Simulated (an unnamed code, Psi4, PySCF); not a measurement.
# SiHBr: results and run times by method

SiHBr has 3 atoms, and is taken here with a charge of +1 and with spin multiplicity 2. A run at the CCSD(T)/def2-TZVPP level (104 basis functions) finished in 21 s in the unnamed code, on one NVIDIA H100 GPU and 2 threads of an AMD EPYC 7R13 (Zen 3).

Neighbour distances: Si–Br 2.24 Å, Si–H 1.53 Å. Single points, run with the unnamed code. Settings: unrestricted. Each run used 1 thread of an Arm Neoverse V1.

| Method | Basis | Energy (hartree) | Correlation energy (hartree) | Wall time | Notes |
| --- | --- | --- | --- | --- | --- |
| PBE | def2-TZVP (91 functions) | −2863.37519 | – | 10 s |  |
| SVWN5 | def2-TZVP (91 functions) | −2859.19874 | – | 8.7 s |  |
| r²SCAN | def2-TZVP (91 functions) | −2863.86209 | – | 24 s |  |
| HF | def2-TZVP (91 functions) | −2861.61732 | – | 4.8 s |  |
| B3LYP | def2-TZVP (91 functions) | −2863.95488 | – | 14 s |  |
| PBE0 | def2-TZVP (91 functions) | −2863.48334 | – | 14 s |  |
| ωB97M-V | def2-TZVP (91 functions) | −2863.73710 | – | 1.8 min |  |
| B2PLYP | def2-TZVP (91 functions) | −2863.40021 | – | 20 s | 14 frozen orbitals |
| MP2 | def2-TZVP (91 functions) | −2861.96218 | −0.34486 | 16 s | 14 frozen orbitals |
| RPA@PBE | def2-TZVP (91 functions) | −2862.15847 | −0.58024 | 16 s | 14 frozen orbitals |
| CCSD(T) | def2-TZVP (91 functions) | −2861.99856 | −0.38124 | 42 s | 14 frozen orbitals |
| CCSDT | STO-3G (28 functions) | −2830.66977 | −0.06979 | 3.3 s | 14 frozen orbitals |
| CCSDT(Q) | STO-3G (28 functions) | −2830.67011 | −0.07013 | 6.6 s | 14 frozen orbitals |
| full CI | STO-3G (28 functions) | −2830.66956 | – | 2.3 s | 14 frozen orbitals |

No ratio to PBE/def2-TZVP is drawn for the higher levels, because of different settings or searches for a lower state. MP2/def2-TZVP gives 90 % of the correlation energy of CCSD(T)/def2-TZVP.

The geometry is the same as above. Single points, computed with Psi4 1.11. Settings: def2-TZVP (91 functions); unrestricted.

| Method | Energy (hartree) | Correlation energy (hartree) | Notes |
| --- | --- | --- | --- |
| HF | −2861.61732 | – |  |
| HSE06 | −2863.48130 | – | also forces |
| DSD-PBEP86 | −2862.77043 | – | 14 frozen orbitals; density fitting for correlation |
| MP2 | −2861.96218 | −0.34486 | 14 frozen orbitals |
| MP3 | −2861.97569 | −0.35837 | 14 frozen orbitals |
| CCSD | −2861.98296 | −0.36564 | 14 frozen orbitals |

MP2 gives 94 % of the correlation energy of CCSD.

The geometry is the same as above. Single points, run with PySCF 2.14.0. Settings: STO-3G (28 functions); unrestricted. Hardware for each run: 1 thread of an Arm Neoverse V1.

| Method | Energy (hartree) | Correlation energy (hartree) | Notes |
| --- | --- | --- | --- |
| PBE | −2831.86104 | – |  |
| r²SCAN | −2832.52386 | – |  |
| B3LYP | −2832.44649 | – |  |
| B2PLYP | −2832.00059 | – | 14 frozen orbitals |
| MP2 | −2830.64314 | −0.04317 | 14 frozen orbitals |
| CISD | −2830.66274 | −0.06277 | 14 frozen orbitals |
| CCSD(T) | −2830.66817 | −0.06820 | 14 frozen orbitals |
| CCSDT | −2830.66977 | −0.06979 | 14 frozen orbitals |

CCSDT lies 1.60 millihartree below CCSD(T).

Another geometry was used too. Neighbour distances: Si–Br 2.25 Å, Si–H 1.53 Å. Single points, run with the unnamed code.

| Method | Basis | Energy (hartree) | Correlation energy (hartree) | Wall time | Hardware | Notes |
| --- | --- | --- | --- | --- | --- | --- |
| PBE | cc-pVDZ (50 functions) | −2863.33749 | – | 1.9 s | 1 thread, Arm Neoverse V2 | unrestricted |
| CCSD(T) | def2-TZVPP (104 functions) | −2861.89573 | −0.28273 | 21 s | 1 × NVIDIA H100 + 2 threads, AMD EPYC 7R13 (Zen 3) | 19 frozen orbitals; restricted open-shell |

No ratio is drawn from the two times, since the runs differ in hardware and settings. The T1 diagnostic reaches 0.050, so coupled cluster is less dependable here than usual.

The CCSD(T)/def2-TZVPP run was launched with `dft run in.yaml --threads 2 --pin off --events-out ev --progress --plain --max-ram 24576MiB --backend cuda --devices 0, --max-vram 18GiB`.

Each time is the wall time of a single run on a host shared with other jobs, which makes it rough. Other jobs may have used the GPU too. The unnamed code was a development build of December 2026, and later builds may differ in speed. Unless noted, its times include a search for a lower state from other starts. The results hold for the settings shown, and need not be converged.
